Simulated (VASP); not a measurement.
# What PBEsol and r²SCAN cost for Na3BiH8O7

The system is a periodic cell of composition Na3BiH8O7. A run at the r²SCAN level (38 atoms, 4×3×3 k mesh) took 5.5 min in VASP, on one NVIDIA H100 GPU and 4 MPI ranks on an AMD EPYC 7R13 (Zen 3).

Cell: 38 atoms, space group P-1, edges of 6.840, 7.598 and 8.227 Å, angles of 92.4°, 90.4° and 115.6°, 10.13 Å³ per atom. Single points with forces, stress and field gradients, run with VASP 6.6.1. Settings: a 4×3×3 k mesh; no spin polarisation. Each run used one NVIDIA H100 GPU and 4 MPI ranks on an AMD EPYC 7R13 (Zen 3).

| Method | Basis | Gap (eV) | Pressure (GPa) | Largest force (eV/Å) | Wall time |
| --- | --- | --- | --- | --- | --- |
| PBEsol | PAW (Bi_d, H, Na_pv, O), 520 eV | 3.92 | −1.1 | 0.401 | 5.3 min |
| r²SCAN | PAW (Bi_d, H, Na_pv, O), 580 eV | 4.46 | −2.6 | 0.400 | 5.5 min |

No cost ratio is given, since the runs differ in settings. The time of r²SCAN includes a first step with PBE, which took 2.7 min. A busy host probably lengthened the runs of PBEsol and r²SCAN.

Each step of the r²SCAN run was launched with `mpirun -np 4 vasp_std > vasp.out`.

Each time is the wall time of a single run on a host shared with other jobs, which makes it rough. Other jobs may have used the GPU too. Gaps are read on the k mesh, which can miss the band edges. Results belong to these settings; their convergence is not shown here.
